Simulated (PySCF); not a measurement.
# How long does PBE0 take for C6H11NOSi?

C6H11NOSi (SMILES COC[SiH2]n1cccc1) has 20 atoms, and is taken here as neutral and with spin multiplicity 1. An NMR calculation at the PBE0/pcSseg-1 level (215 basis functions) needed 41 s in PySCF, on 1 thread of an Arm Neoverse V1. Every run below took under a minute.

Neighbour distances include: Si–N 1.77 Å, Si–C 1.90 Å, C–O 1.40 to 1.41 Å, C–N 1.38 Å. NMR calculations, run with PySCF 2.14.0 (with in-house routines). Settings: pcSseg-1 (215 functions); density fitting. Each one ran with 1 thread of an Arm Neoverse V1.
- KT2: 55 s; mean C shielding 86.8 ppm, mean H shielding 26.37 ppm, HOMO–LUMO gap 4.58 eV
- PBE0 (continuum solvent, chloroform): 41 s; mean C shielding 82.3 ppm, mean H shielding 26.35 ppm, HOMO–LUMO gap 6.87 eV

No cost ratio is given, since the runs differ in settings.

Times are wall-clock times, each measured once on a host shared with other jobs, which makes it rough. Results belong to these settings; their convergence is not shown here.
